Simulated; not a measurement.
# C2H3ClF2Si: results and run times by method

C2H3ClF2Si has 9 atoms, and is taken here with a charge of +1 and with spin multiplicity 2. A run at the CCSD(T)/cc-pVDZ level (107 basis functions) needed 7.8 min, on 1 thread of an Arm Neoverse V1.

Neighbour distances include: Si–Cl 2.03 Å, Si–F 1.58 Å, Si–C 1.83 Å, C–C 1.33 Å. Single points, computed with an electronic-structure code. Settings: unrestricted. Hardware for each run: 1 thread of an Arm Neoverse V1.

| Method | Basis | Energy (hartree) | Correlation energy (hartree) | Wall time | Notes |
| --- | --- | --- | --- | --- | --- |
| BLYP | cc-pVDZ (107 functions) | −1027.10246 | – | 35 s |  |
| PBE | cc-pVDZ (107 functions) | −1026.52893 | – | 38 s |  |
| HF | cc-pVDZ (107 functions) | −1024.60892 | – | 14 s |  |
| B3LYP | 6-31G* (104 functions) | −1027.15812 | – | 40 s |  |
| MP2 | cc-pVDZ (107 functions) | −1025.41373 | −0.80481 | 17 s | 14 frozen orbitals |
| CCSD(T) | cc-pVDZ (107 functions) | −1025.47983 | −0.87091 | 7.8 min | 14 frozen orbitals |

No ratio to PBE/cc-pVDZ is drawn for B3LYP/6-31G*, MP2/cc-pVDZ or CCSD(T)/cc-pVDZ, because of different settings or searches for a lower state. MP2/cc-pVDZ gives 92 % of the correlation energy of CCSD(T)/cc-pVDZ.

The CCSD(T)/cc-pVDZ run was launched with `dft run job.yaml --threads 1 --pin off --max-ram 2610MiB --events-out events.jsonl --progress --plain --runs-dir runs`.

Times are wall-clock times, each measured once on a shared host, where other jobs can slow it. The program was a development build of December 2026, and later builds may differ in speed. Unless noted, its times include a search for a lower state from other starts. The results hold for the settings shown, and need not be converged.
